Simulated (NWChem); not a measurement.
# C3H4Cl at 3 levels of theory: results, times and hardware

C3H4Cl (SMILES C[C]=CCl) has 8 atoms, and is taken here as neutral and with spin multiplicity 2. A run at the PBE0/def2-SVP level (80 basis functions) finished in 90 s in NWChem, on 1 thread of an Intel Xeon Platinum 8259CL (Cascade Lake).

Neighbour distances: C–Cl 1.84 Å, C–C 1.27 to 1.44 Å, C–H 1.07 to 1.10 Å. Single points with forces, computed with NWChem 7.3.0. Settings: unrestricted.

| Method | Basis | Energy (hartree) | Dipole (D) | Wall time | Hardware | Notes |
| --- | --- | --- | --- | --- | --- | --- |
| HF | def2-SVP (80 functions) | −575.11483 | 2.23 | 29 s | 1 thread, Intel Xeon Platinum 8259CL (Cascade Lake) |  |
| B3LYP | 6-31G* (72 functions) | −576.82577 | 2.43 | 28 s | 1 thread, AMD EPYC 9R45 (Zen 5) | Cartesian functions |
| PBE0 | def2-SVP (80 functions) | −576.29939 | 2.14 | 90 s | 1 thread, Intel Xeon Platinum 8259CL (Cascade Lake) |  |

No ratio to HF/def2-SVP is drawn for B3LYP/6-31G* or PBE0/def2-SVP, since the runs differ in hardware or settings.

The PBE0/def2-SVP run was launched with `nwchem geom.nw > geom.out`.

Each time is the wall time of a single run on a host shared with other jobs, which makes it rough. Results belong to these settings; their convergence is not shown here.
